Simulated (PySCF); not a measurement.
# Timings for C5H14O2Si2: revPBE and B3LYP

C5H14O2Si2 (SMILES C[Si](C)(C)C1CO[SiH2]O1) has 23 atoms, and is taken here as neutral and with spin multiplicity 1. An NMR calculation at the B3LYP/pcSseg-1 level (237 basis functions) took 62 s in PySCF, on 1 thread of an Intel Xeon 6975P-C (Granite Rapids).

Neighbour distances include: Si–O 1.63 to 1.64 Å, Si–C 1.91 to 1.92 Å, C–O 1.40 to 1.42 Å, C–C 1.54 Å. NMR calculations, run with PySCF 2.14.0 (with in-house routines). Settings: pcSseg-1 (237 functions); density fitting. Hardware for each run: 1 thread of an Intel Xeon 6975P-C (Granite Rapids).
- revPBE (continuum solvent, acetonitrile): 38 s; mean C shielding 157.5 ppm, mean H shielding 30.03 ppm, HOMO–LUMO gap 5.73 eV
- B3LYP (continuum solvent, benzene; also field gradients and fields on a grid): 62 s; mean C shielding 156.8 ppm, mean H shielding 30.19 ppm, HOMO–LUMO gap 7.62 eV

No cost ratio is given, since the runs differ in settings.

Each time is the wall time of a single run on a shared host, where other jobs can slow it. Results belong to these settings; their convergence is not shown here.
